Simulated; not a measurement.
What r²SCAN and CCSD(T) cost for AlBSnSiH2

AlBSnSiH2 (SMILES [BH]1[AlH-]2[Sn+]=[Si]12) has 6 atoms, and is taken here as neutral and with spin multiplicity 1. A run at the CCSD(T)/def2-SVP level (86 basis functions) needed 5.1 s, on 1 thread of an Intel Xeon 6975P-C (Granite Rapids). Every run below took under ten seconds.

Neighbour distances include: Sn–Si 2.57 Å, Al–Sn 2.83 Å, Al–Si 2.47 Å, B–Si 1.91 Å. Single points, run with an electronic-structure code. Settings: core potential. Each run used 1 thread of an Intel Xeon 6975P-C (Granite Rapids).

Method   Basis                       Energy (hartree)  Correlation energy (hartree)  HOMO–LUMO gap (eV)  Dipole (D)  Wall time  Notes
PBE0     def2-TZVPD (197 functions)  −771.99023        –                             2.70                1.45        8.1 s      also forces
MP2      def2-TZVPP (193 functions)  −770.60490        −0.60644                      –                   –           6.3 s      15 frozen orbitals
CCSD(T)  def2-SVP (86 functions)     −770.18029        −0.39812                      –                   –           5.1 s      15 frozen orbitals

No ratio to PBE0/def2-TZVPD is drawn for MP2/def2-TZVPP or CCSD(T)/def2-SVP, since the runs differ in settings.

Another geometry was used too. Neighbour distances include: Sn–Si 2.50 Å, Al–Sn 2.69 Å, Al–Si 2.55 Å, B–Si 1.88 Å. Single point, computed with an electronic-structure code. Settings: def2-SVP (86 functions); no search from other starts; core potential. r²SCAN-D4 took 1.6 s on 1 thread of an Intel Xeon 6975P-C (Granite Rapids). Result: energy −772.04563 hartree, HOMO–LUMO gap 1.64 eV.

The CCSD(T)/def2-SVP run was launched with:
    dft run input.yaml --threads 1 --pin off --max-ram 2610MiB --events-out events.jsonl --progress --plain --runs-dir runs

Each time is the wall time of a single run on a shared host, where other jobs can slow it. The times of the program are those of a development build of December 2026. Unless noted, its times include a search for a lower state from other starts. The results hold for the settings shown, and need not be converged.
